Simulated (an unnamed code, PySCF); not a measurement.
# The cost of calculations on C4H11BO

C4H11BO (SMILES CCB(O)CC) has 17 atoms, and is taken here as neutral and with spin multiplicity 1. A run at the CCSD(T)/def2-TZVPP level (340 basis functions) needed 7.4 min in the unnamed code, on 8 threads of an Intel Xeon at 2.8 GHz.

Neighbour distances include: B–O 1.37 Å, C–C 1.53 Å, B–C 1.57 to 1.58 Å, O–H 0.96 Å. Single points, computed with the unnamed code. Settings: def2-TZVPP (340 functions).

| Method | Energy (hartree) | Correlation energy (hartree) | HOMO–LUMO gap (eV) | Dipole (D) | Wall time | Hardware | Notes |
| --- | --- | --- | --- | --- | --- | --- | --- |
| LDA | −256.94475 | – | 5.69 | – | 1.2 s | 8 threads, Intel Xeon at 2.8 GHz |  |
| revPBE-D4 | −259.24041 | – | 5.93 | – | 1.7 s | 8 threads, Intel Xeon at 2.8 GHz |  |
| B97M-V | −259.28532 | – | 6.54 | – | 5.5 s | 8 threads, Intel Xeon at 2.8 GHz |  |
| r²SCAN-D4 | −259.13575 | – | 6.54 | 1.33 | 3.1 s | 8 threads, Intel Xeon at 2.8 GHz | also forces |
| HSE06-D4 | −258.96787 | – | 7.42 | – | 2.8 s | 8 threads, Intel Xeon at 2.8 GHz |  |
| PBE0-D4 | −258.98427 | – | 8.21 | – | 2.3 s | 8 threads, Intel Xeon at 2.8 GHz |  |
| r²SCAN0-D4 | −259.11455 | – | 8.65 | – | 3.1 s | 8 threads, Intel Xeon at 2.8 GHz |  |
| PBE-QIDH | −258.94196 | – | – | – | 4.7 s | 8 threads, Intel Xeon at 2.8 GHz | 6 frozen orbitals |
| MP2 | −258.64089 | −1.04781 | – | – | 7.0 s | 4 threads, Arm Neoverse V2 | 6 frozen orbitals |
| RPA@PBE | −259.28034 | −1.74409 | – | – | 4.5 s | 8 threads, Intel Xeon at 2.8 GHz | 6 frozen orbitals |
| CCSD(T) | −258.74078 | −1.14770 | – | – | 7.4 min | 8 threads, Intel Xeon at 2.8 GHz | 6 frozen orbitals |

With matching settings and hardware, PBE-QIDH took about 3.7 times as long as LDA, RPA@PBE about 3.6 times and CCSD(T) about 350 times. No ratio to LDA is drawn for r²SCAN-D4 or MP2, since the runs differ in hardware or settings. MP2 gives 91 % of the correlation energy of CCSD(T).

Another geometry was used too. Neighbour distances include: B–O 1.36 Å, C–C 1.53 Å, B–C 1.58 to 1.59 Å, O–H 0.96 Å. NMR calculations, computed with PySCF 2.14.0 (with in-house routines). Settings: pcSseg-1 (157 functions); density fitting. Each one ran with 1 thread of an Arm Neoverse N1.

| Method | Mean C shielding (ppm) | Mean H shielding (ppm) | HOMO–LUMO gap (eV) | Notes |
| --- | --- | --- | --- | --- |
| KT2 | 169.1 | 29.91 | 6.03 |  |
| PBE0 | 171.2 | 30.04 | 8.39 | also field gradients and fields on a grid |

The CCSD(T)/def2-TZVPP run was launched with `dft run in.yaml --threads 8 --pin off --events-out ev --progress --plain --max-ram 18278MiB`.

Times are wall-clock times, each measured once on a shared host, where other jobs can slow it. The unnamed code was a development build of December 2026, and later builds may differ in speed. Unless noted, its times include a search for a lower state from other starts. Results belong to these settings; their convergence is not shown here.
